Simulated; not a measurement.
How long does HSE06 take for Ba3Hf4O11?

The system is a slab of composition Ba3Hf4O11. A run at the HSE06 level (18 atoms, 6×6×1 k mesh) took 6.4 min, on 4 threads of an Arm Neoverse V1. Every run below took under ten minutes.

Cell: 18 atoms, edges of 4.207, 4.207 and 26.620 Å, angles of 90°. Single points, computed with an electronic-structure code. Settings: plane waves to 420 eV with PAW (an earlier set); no spin polarisation. Hardware for each run: 4 threads of an Arm Neoverse V1.

Method  k mesh   Gap (eV)  Wall time  Notes
PBE     10×10×1  3.06      75 s       also forces
HSE06   6×6×1    4.61      6.4 min    also fields on a grid

No cost ratio is given, since the runs differ in settings.

Another structure of this composition, at the start: 18 atoms, edges of 4.165, 4.165 and 26.495 Å, angles of 90°. Relaxation of the atoms, computed with an electronic-structure code. Settings: plane waves to 500 eV with PAW (an earlier set); a 5×5×1 k mesh; no spin polarisation. r²SCAN+rVV10 took 3.1 min on 4 threads of an Arm Neoverse V2. Result: gap 3.66 eV.

The HSE06 run was launched with:
    dft run input.yaml --threads 4 --pin off --max-ram 10240MiB --backend cpu --events-out ev --progress --plain --runs-dir out

Each time is the wall time of a single run on a host shared with other jobs, which makes it rough. The times of the program are those of a development build of December 2026. Gaps lie between the cell's highest filled and lowest empty level on the k mesh. The results hold for the settings shown, and need not be converged.
